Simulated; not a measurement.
C2H10BPSi: results and run times by method

C2H10BPSi (SMILES CB(P)C[SiH3]) has 15 atoms, and is taken here as neutral and with spin multiplicity 1. A run at the CCSD(T)/def2-TZVPP level (317 basis functions) took 19 min, on 4 threads of an Arm Neoverse V2.

Neighbour distances include: B–P 1.90 Å, Si–C 1.89 Å, B–C 1.55 to 1.57 Å, P–H 1.41 to 1.42 Å. Single points, run with an electronic-structure code. Each one ran with 4 threads of an Arm Neoverse V2.

Method     Basis                       Energy (hartree)  Correlation energy (hartree)  HOMO–LUMO gap (eV)  Dipole (D)  Wall time  Notes
BLYP-D4    def2-TZVPP (317 functions)  −737.93662        –                             4.16                –           3.5 s
revPBE-D4  def2-TZVPP (317 functions)  −737.86896        –                             4.17                –           3.5 s
B97M-V     def2-TZVPP (317 functions)  −737.85144        –                             4.75                –           15 s
r²SCAN-D4  def2-TZVPP (317 functions)  −737.87282        –                             4.65                0.88        7.5 s      also forces
HSE06-D4   def2-TZVPP (317 functions)  −737.58951        –                             5.35                –           5.5 s
LC-ωPBE    def2-TZVPP (317 functions)  −737.72961        –                             10.94               –           4.2 s
PBE0-D4    def2-TZVPP (317 functions)  −737.61163        –                             6.12                –           5.0 s
PBE-QIDH   def2-TZVPP (317 functions)  −737.41545        –                             –                   –           9.5 s      13 frozen orbitals
MP2        def2-QZVPP (611 functions)  −736.80065        −0.79148                      –                   –           43 s       13 frozen orbitals
RPA@PBE    def2-TZVPP (317 functions)  −737.26842        −1.34444                      –                   –           8.5 s      13 frozen orbitals
CCSD(T)    def2-TZVPP (317 functions)  −736.83492        −0.84953                      –                   –           19 min     13 frozen orbitals

At the same numerical settings on the same kind of machine, PBE-QIDH/def2-TZVPP took about 2.7 times as long as BLYP-D4/def2-TZVPP, RPA@PBE/def2-TZVPP about 2.4 times and CCSD(T)/def2-TZVPP about 330 times. No ratio to BLYP-D4/def2-TZVPP is drawn for r²SCAN-D4/def2-TZVPP or MP2/def2-QZVPP, since the runs differ in settings.

The CCSD(T)/def2-TZVPP run was launched with:
    dft run in.yaml --threads 4 --pin off --events-out ev --progress --plain --max-ram 10444MiB

Each time is the wall time of a single run on a shared host, where other jobs can slow it. The program was a development build of December 2026, and later builds may differ in speed. Unless noted, its times include a search for a lower state from other starts. Results belong to these settings; their convergence is not shown here.
